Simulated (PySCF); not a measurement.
# What PBE and B3LYP cost for C8H6N2O

C8H6N2O (SMILES [O-][n+]1ccnc2ccccc21) has 17 atoms, and is taken here as neutral and with spin multiplicity 1. An NMR calculation at the B3LYP/pcSseg-1 level (217 basis functions) needed 60 s in PySCF, on 1 thread of an Intel Xeon at 2.3 GHz. Every run below took under five minutes.

Neighbour distances: N–O 1.25 Å, C–N 1.31 to 1.39 Å, C–C 1.37 to 1.42 Å, C–H 1.08 Å. NMR calculations, computed with PySCF 2.14.0 (with in-house routines). Settings: pcSseg-1 (217 functions); density fitting. Each one ran with 1 thread of an Intel Xeon at 2.3 GHz.
- PBE: 1.7 min; mean C shielding 45.8 ppm, mean H shielding 23.31 ppm, HOMO–LUMO gap 2.77 eV
- B3LYP: 60 s; mean C shielding 41.8 ppm, mean H shielding 23.45 ppm, HOMO–LUMO gap 4.09 eV
- PBE0 (also fields on a grid): 80 s; mean C shielding 47.5 ppm, mean H shielding 23.19 ppm, HOMO–LUMO gap 4.45 eV

No ratio to PBE is drawn for B3LYP or PBE0, because of different settings or possibly different loads on the hosts.

Times are wall-clock times, each measured once on a host shared with other jobs, which makes it rough. The results hold for the settings shown, and need not be converged.
